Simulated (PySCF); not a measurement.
C6H9N3: results and run times by method

C6H9N3 (SMILES Cc1n[nH]nc1C1CC1) has 18 atoms, and is taken here as neutral and with spin multiplicity 1. An NMR calculation at the PBE0/pcSseg-1 level (198 basis functions) finished in 25 s in PySCF, on 1 thread of an Arm Neoverse V2. Every run below took under a minute.

Neighbour distances include: N–N 1.31 Å, C–N 1.33 Å, C–C 1.42 to 1.51 Å, N–H 1.01 Å. NMR calculations, computed with PySCF 2.14.0 (with in-house routines). Settings: pcSseg-1 (198 functions); density fitting. Each one ran with 1 thread of an Arm Neoverse V2.

Method  Mean C shielding (ppm)  Mean H shielding (ppm)  HOMO–LUMO gap (eV)  Wall time  Notes
KT3     129.1                   28.85                   4.94                35 s
PBE0    127.5                   28.64                   6.88                25 s       continuum solvent, chloroform; also field gradients

No ratio is drawn from the two times, since the runs differ in settings.

Each time is the wall time of a single run on a host shared with other jobs, which makes it rough. The results hold for the settings shown, and need not be converged.
